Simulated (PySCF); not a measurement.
# How long does PBE0 take for C4H10FNSi?

C4H10FNSi (SMILES N[SiH](F)C1CCC1) has 17 atoms, and is taken here as neutral and with spin multiplicity 1. An NMR calculation at the PBE0/pcSseg-1 level (176 basis functions) took 29 s in PySCF, on 1 thread of an Arm Neoverse V1. Every run below took under a minute.

Neighbour distances include: Si–F 1.62 Å, Si–N 1.72 Å, Si–C 1.89 Å, C–C 1.53 to 1.54 Å. NMR calculations, computed with PySCF 2.14.0 (with in-house routines). Settings: density fitting. Each one ran with 1 thread of an Arm Neoverse V1.

| Method | Basis | Mean C shielding (ppm) | Mean H shielding (ppm) | HOMO–LUMO gap (eV) | Wall time | Notes |
| --- | --- | --- | --- | --- | --- | --- |
| PBE | IGLO-II (227 functions) | 160.4 | 29.78 | 5.95 | 38 s |  |
| PBE0 | pcSseg-1 (176 functions) | 164.8 | 29.56 | 8.22 | 29 s | also field gradients and fields on a grid |

No cost ratio is given, since the runs differ in settings.

Times are wall-clock times, each measured once on a host shared with other jobs, which makes it rough. The results hold for the settings shown, and need not be converged.
